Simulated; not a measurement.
# CH4BNSi at 6 levels of theory: results, times and hardware

CH4BNSi has 8 atoms, and is taken here as neutral and with spin multiplicity 1. A run at the CCSD(T)/def2-TZVPP level (191 basis functions) needed 57 s, on 2 threads of an Arm Neoverse V1.

Neighbour distances include: Si–N 1.70 Å, B–N 1.27 Å, B–C 1.49 Å, Si–H 1.48 to 1.49 Å. Single points, run with an electronic-structure code. Settings: def2-TZVPP (191 functions). Each one ran with 2 threads of an Arm Neoverse V1.

| Method | Energy (hartree) | Correlation energy (hartree) | HOMO–LUMO gap (eV) | Wall time | Notes |
| --- | --- | --- | --- | --- | --- |
| PBE-D4 | −409.23389 | – | – | 2.1 s |  |
| r²SCAN-D4 | −409.44337 | – | – | 5.5 s |  |
| B3LYP-D4 | −409.58825 | – | – | 3.0 s |  |
| PBE0-D4 | −409.26795 | – | 2.62 | 3.2 s |  |
| ωB97M-V | −409.47189 | – | – | 10 s |  |
| CCSD(T) | −408.83395 | −0.60868 | – | 57 s | 8 frozen orbitals |

With matching settings and hardware, r²SCAN-D4 took about 2.6 times as long as PBE-D4, ωB97M-V about 4.8 times and CCSD(T) about 27 times.

The CCSD(T) run was launched with `dft run in.yaml --threads 2 --pin off --events-out ev --progress --plain --max-ram 4352MiB`.

Times are wall-clock times, each measured once on a shared host, where other jobs can slow it. The program was a development build of December 2026, and later builds may differ in speed. Unless noted, its times include a search for a lower state from other starts. The results hold for the settings shown, and need not be converged.
